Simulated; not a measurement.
# Timings for C3H7BOS: PBE, CCSD(T) and more

C3H7BOS has 13 atoms, and is taken here as neutral and with spin multiplicity 1. A run at the CCSD(T)/def2-TZVPP level (295 basis functions) needed 13 min, on 4 threads of an Arm Neoverse V2.

Neighbour distances include: C–S 1.66 Å, B–S 2.09 Å, C–O 1.30 to 1.43 Å, C–C 1.47 Å. Single points, computed with an electronic-structure code. Each run used 4 threads of an Arm Neoverse V2.

| Method | Basis | Energy (hartree) | Correlation energy (hartree) | HOMO–LUMO gap (eV) | Dipole (D) | Wall time | Notes |
| --- | --- | --- | --- | --- | --- | --- | --- |
| PBE-D4 | def2-TZVPP (295 functions) | −616.42863 | – | 3.74 | 4.59 | 2.8 s | also forces |
| r²SCAN-D4 | def2-TZVPP (295 functions) | −616.71799 | – | 4.16 | 4.61 | 6.0 s | also forces |
| B3LYP-D4 | def2-TZVPP (295 functions) | −616.90986 | – | 5.49 | 4.56 | 5.5 s | also forces |
| PBE0-D4 | def2-TZVPP (295 functions) | −616.47782 | – | 5.89 | – | 3.4 s |  |
| ωB97X-V | def2-TZVPP (295 functions) | −616.74119 | – | 10.41 | – | 9.0 s |  |
| B2PLYP | def2-TZVPP (295 functions) | −616.55226 | – | – | – | 6.5 s | 10 frozen orbitals |
| MP2 | def2-QZVPP (565 functions) | −615.92970 | −1.09565 | – | – | 28 s | 10 frozen orbitals |
| CCSD(T) | def2-TZVPP (295 functions) | −615.93288 | −1.11986 | – | – | 13 min | 10 frozen orbitals |

At the same numerical settings on the same kind of machine, r²SCAN-D4/def2-TZVPP took about 2.2 times as long as PBE-D4/def2-TZVPP, and B3LYP-D4/def2-TZVPP about 2.0 times. No ratio to PBE-D4/def2-TZVPP is drawn for the other higher levels, since the runs differ in settings.

The CCSD(T)/def2-TZVPP run was launched with `dft run in.yaml --threads 4 --pin off --events-out ev --progress --plain --max-ram 10444MiB`.

Times are wall-clock times, each measured once on a shared host, where other jobs can slow it. The times of the program are those of a development build of December 2026. Unless noted, its times include a search for a lower state from other starts. The results hold for the settings shown, and need not be converged.
